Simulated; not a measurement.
# How long does CCSD(T) take for C2H4FLiSi?

C2H4FLiSi has 9 atoms, and is taken here as neutral and with spin multiplicity 1. A run at the CCSD(T)/def2-SVP level (89 basis functions) needed 8.4 s, on 1 thread of an Arm Neoverse V1. Every run below took under a minute.

Neighbour distances include: Si–F 1.70 Å, Si–C 1.84 Å, Li–Si 2.91 Å, C–C 1.37 Å. Single points, computed with an electronic-structure code. Each one ran with 1 thread of an Arm Neoverse V1.

| Method | Basis | Energy (hartree) | Correlation energy (hartree) | HOMO–LUMO gap (eV) | Dipole (D) | Wall time | Notes |
| --- | --- | --- | --- | --- | --- | --- | --- |
| PBE0 | def2-TZVPD (210 functions) | −475.25047 | – | 5.01 | 3.14 | 13 s | also forces |
| MP2 | def2-TZVPP (210 functions) | −474.73949 | −0.73431 | – | – | 7.2 s | 8 frozen orbitals |
| CCSD(T) | def2-SVP (89 functions) | −474.29254 | −0.60896 | – | – | 8.4 s | 8 frozen orbitals |

No ratio to PBE0/def2-TZVPD is drawn for MP2/def2-TZVPP or CCSD(T)/def2-SVP, since the runs differ in settings.

Another geometry was used too. Neighbour distances include: Si–F 1.68 Å, Si–C 1.86 Å, Li–Si 2.89 Å, C–C 1.35 Å. Single point, computed with an electronic-structure code. Settings: def2-SVP (89 functions); no search from other starts. r²SCAN-D4 took 3.3 s on 1 thread of an Arm Neoverse V1. Result: energy −475.14121 hartree.

The CCSD(T)/def2-SVP run was launched with `dft run input.yaml --threads 1 --pin off --max-ram 2610MiB --events-out events.jsonl --progress --plain --runs-dir runs`.

Each time is the wall time of a single run on a shared host, where other jobs can slow it. The program was a development build of December 2026, and later builds may differ in speed. Unless noted, its times include a search for a lower state from other starts. The results hold for the settings shown, and need not be converged.
